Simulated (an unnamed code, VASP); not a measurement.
# What PBE and HSE06 cost for HgTl2GeTe4

The system is a crystal of composition HgTl2GeTe4. A run at the HSE06 level (8 atoms, 4×4×4 k mesh) finished in 2.2 min in the unnamed code, on one NVIDIA H100 GPU and 2 threads of an AMD EPYC 7R13 (Zen 3).

Cell: 8 atoms, space group I-42m, edges of 6.938 Å, angles of 105.3°, 105.3° and 118.3°, 31.57 Å³ per atom. Single points with forces, stress and bands on a path, computed with the unnamed code. Settings: no spin polarisation.
- PBE (plane waves to 420 eV with PAW; 6×6×6 mesh): 42 s on 2 threads of an AMD EPYC 7R13 (Zen 3); no gap, pressure 1.9 GPa, largest force 0.228 eV/Å
- r²SCAN (plane waves to 500 eV with PAW; 6×6×6 mesh): 45 s on 2 threads of an AMD EPYC 7R13 (Zen 3); gap 0.27 eV, pressure 1.0 GPa, largest force 0.030 eV/Å
- HSE06 (plane waves to 420 eV with PAW; 4×4×4 mesh; also fields on a grid): 2.2 min on one NVIDIA H100 GPU and 2 threads of an AMD EPYC 7R13 (Zen 3); gap 0.90 eV, pressure 0.7 GPa, largest force 0.135 eV/Å

No ratio to PBE is drawn for r²SCAN or HSE06, since the runs differ in hardware or settings.

Starting cell: 8 atoms, space group I-42m, edges of 6.988 Å, angles of 105.1°, 105.1° and 118.6°, 32.20 Å³ per atom. Relaxation of the atoms, run with VASP 6.6.1. Settings: plane waves to 520 eV with PAW (Ge_d, Hg, Te, Tl_d); a 6×6×6 k mesh; no spin polarisation. r²SCAN result: gap 0.39 eV.

Each step of the r²SCAN (VASP) run was launched with `mpirun -np 1 vasp_std > vasp.out`.

Each time is the wall time of a single run on a host shared with other jobs, which makes it rough. Other jobs may have used the GPU too. The unnamed code was a development build of December 2026, and later builds may differ in speed. Gaps are read on the k mesh, which can miss the band edges. Results belong to these settings; their convergence is not shown here.
